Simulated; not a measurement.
# The cost of calculations on C2H8AlClSi

C2H8AlClSi has 13 atoms, and is taken here as neutral and with spin multiplicity 1. A run at the CCSD(T)/def2-TZVPP level (300 basis functions) took 70 s, on 4 threads of an AMD EPYC 9R45 (Zen 5). Every run below took under five minutes.

Neighbour distances include: Al–Cl 2.48 Å, C–Cl 1.85 Å, Si–C 1.86 Å, Al–C 1.95 to 1.96 Å. Single points, run with an electronic-structure code. Each run used 4 threads of an AMD EPYC 9R45 (Zen 5).

| Method | Basis | Energy (hartree) | Correlation energy (hartree) | HOMO–LUMO gap (eV) | Dipole (D) | Wall time | Notes |
| --- | --- | --- | --- | --- | --- | --- | --- |
| PBE-D4 | def2-TZVPP (300 functions) | −1072.62354 | – | 5.10 | 0.97 | 1.3 s | also forces |
| r²SCAN-D4 | def2-TZVPP (300 functions) | −1073.07973 | – | 5.68 | 0.95 | 2.0 s | also forces |
| PBE0-D4 | def2-TZVPP (300 functions) | −1072.73025 | – | 7.24 | – | 1.6 s |  |
| ωB97M-V | def2-TZVPP (300 functions) | −1073.09618 | – | 11.07 | 0.90 | 5.5 s | also forces |
| ωB97X-V | def2-TZVPP (300 functions) | −1073.03804 | – | 11.53 | – | 3.7 s |  |
| B2PLYP | def2-TZVPP (300 functions) | −1072.76233 | – | – | – | 2.7 s | 17 frozen orbitals |
| MP2 | def2-QZVPP (564 functions) | −1071.64792 | −0.80694 | – | – | 11 s | 17 frozen orbitals |
| CCSD(T) | def2-TZVPP (300 functions) | −1071.66075 | −0.85248 | – | – | 70 s | 17 frozen orbitals |

With matching settings and hardware, r²SCAN-D4/def2-TZVPP took about 1.6 times as long as PBE-D4/def2-TZVPP, and ωB97M-V/def2-TZVPP about 4.2 times. No ratio to PBE-D4/def2-TZVPP is drawn for the other higher levels, since the runs differ in settings.

The CCSD(T)/def2-TZVPP run was launched with `dft run in.yaml --threads 4 --pin off --events-out ev --progress --plain --max-ram 10444MiB`.

Times are wall-clock times, each measured once on a shared host, where other jobs can slow it. The program was a development build of December 2026, and later builds may differ in speed. Unless noted, its times include a search for a lower state from other starts. Results belong to these settings; their convergence is not shown here.
